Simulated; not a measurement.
BH4SO at 6 levels of theory: results, times and hardware

BH4SO has 7 atoms, and is taken here with a charge of +1 and with spin multiplicity 1. A run at the CCSD(T)/def2-TZVPP level (160 basis functions) took 14 s, on 2 threads of an Intel Xeon Platinum 8259CL (Cascade Lake). Every run below took under a minute.

Neighbour distances include: S–O 1.76 Å, B–O 1.43 Å, S–H 1.35 Å, O–H 0.97 Å. Single points, run with an electronic-structure code. Settings: def2-TZVPP (160 functions). Each run used 2 threads of an Intel Xeon Platinum 8259CL (Cascade Lake).

Method     Energy (hartree)  Correlation energy (hartree)  HOMO–LUMO gap (eV)  Wall time  Notes
PBE-D4     −500.09698        –                             –                   1.2 s
r²SCAN-D4  −500.30702        –                             –                   2.1 s
B3LYP-D4   −500.42883        –                             –                   1.9 s
PBE0-D4    −500.13701        –                             5.63                1.8 s
ωB97M-V    −500.33232        –                             –                   4.6 s
CCSD(T)    −499.72744        −0.56113                      –                   14 s       7 frozen orbitals

On like hardware and at like settings, r²SCAN-D4 took about 1.7 times as long as PBE-D4, ωB97M-V about 3.7 times and CCSD(T) about 11 times.

The CCSD(T) run was launched with:
    dft run in.yaml --threads 2 --pin off --events-out ev --progress --plain --max-ram 4352MiB

Times are wall-clock times, each measured once on a host shared with other jobs, which makes it rough. The times of the program are those of a development build of December 2026. Unless noted, its times include a search for a lower state from other starts. Results belong to these settings; their convergence is not shown here.
